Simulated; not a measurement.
# What BLYP and CCSD(T) cost for CH3ISSi

CH3ISSi (SMILES I[SiH]1CS1) has 7 atoms, and is taken here as neutral and with spin multiplicity 1. A run at the CCSD(T)/def2-TZVPP level (207 basis functions) finished in 4.4 min, on 2 threads of an Arm Neoverse N1. Every run below took under five minutes.

Neighbour distances include: Si–I 2.42 Å, Si–S 2.07 Å, C–S 1.87 Å, Si–C 1.83 Å. Single points, computed with an electronic-structure code. Settings: core potential. Hardware for each run: 2 threads of an Arm Neoverse N1.

| Method | Basis | Energy (hartree) | Correlation energy (hartree) | HOMO–LUMO gap (eV) | Dipole (D) | Wall time | Notes |
| --- | --- | --- | --- | --- | --- | --- | --- |
| BLYP-D4 | def2-TZVPP (207 functions) | −1025.31649 | – | 4.08 | – | 4.8 s |  |
| revPBE-D4 | def2-TZVPP (207 functions) | −1025.30370 | – | 4.19 | – | 5.5 s |  |
| B97M-V | def2-TZVPP (207 functions) | −1025.19738 | – | 4.74 | – | 25 s |  |
| r²SCAN | def2-TZVPP (207 functions) | −1025.42603 | – | – | 1.43 | 14 s | also forces |
| CAM-B3LYP-D4 | def2-TZVPP (207 functions) | −1025.38138 | – | 8.47 | – | 9.0 s |  |
| HSE06-D4 | def2-TZVPP (207 functions) | −1025.08090 | – | 5.41 | – | 9.0 s |  |
| PBE0-D4 | def2-TZVPP (207 functions) | −1025.09893 | – | 6.18 | – | 8.5 s |  |
| B2PLYP | def2-TZVPP (207 functions) | −1024.93148 | – | – | – | 15 s | 15 frozen orbitals |
| MP2 | def2-QZVPP (369 functions) | −1023.99990 | −1.16156 | – | – | 39 s | 15 frozen orbitals |
| RPA@PBE | def2-TZVPP (207 functions) | −1024.15398 | −1.38764 | – | – | 13 s | 15 frozen orbitals |
| CCSD(T) | def2-TZVPP (207 functions) | −1023.80515 | −0.98977 | – | – | 4.4 min | 15 frozen orbitals |

At the same numerical settings on the same kind of machine, B2PLYP/def2-TZVPP took about 3.2 times as long as BLYP-D4/def2-TZVPP, RPA@PBE/def2-TZVPP about 2.6 times and CCSD(T)/def2-TZVPP about 55 times. No ratio to BLYP-D4/def2-TZVPP is drawn for r²SCAN/def2-TZVPP or MP2/def2-QZVPP, since the runs differ in settings.

The CCSD(T)/def2-TZVPP run was launched with `dft run in.yaml --threads 2 --pin off --events-out ev --progress --plain --max-ram 4352MiB`.

Each time is the wall time of a single run on a host shared with other jobs, which makes it rough. The times of the program are those of a development build of December 2026. Unless noted, its times include a search for a lower state from other starts. The results hold for the settings shown, and need not be converged.
